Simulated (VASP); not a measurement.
# BaSr: results and run times by method

The system is a crystal of composition BaSr. A run at the r²SCAN+SOC level (2 atoms, 9×9×9 k mesh) finished in 10 min in VASP, with 1 MPI rank on an Intel Xeon (Emerald Rapids).

Starting cell: 2 atoms, space group Fm-3m, edges of 5.438 Å, angles of 60°, 56.85 Å³ per atom. Relaxation of cell and atoms, computed with VASP 6.6.1. Settings: plane waves to 500 eV with PAW (Ba_sv, Sr_sv); a 12×12×12 k mesh; no spin polarisation. PBE took 4.6 min with 1 MPI rank on an Intel Xeon. Result: relaxed volume 60.32 Å³/atom, no gap.

Another cell: 2 atoms, space group Fm-3m, edges of 4.748 Å, angles of 60°, 37.84 Å³ per atom. Single point with populations, run with VASP 6.6.1. Settings: plane waves to 550 eV with PAW (Ba_sv, Sr_sv); a 9×9×9 k mesh; noncollinear spin. r²SCAN+SOC took 10 min with 1 MPI rank on an Intel Xeon (Emerald Rapids). Result: pressure 8.1 GPa.

The time of r²SCAN+SOC includes a first step with PBE, which took 98 s.

Each step of the r²SCAN+SOC run was launched with `mpirun -np 1 vasp_ncl > vasp.out`.

Each time is the wall time of a single run on a host shared with other jobs, which makes it rough. Results belong to these settings; their convergence is not shown here.
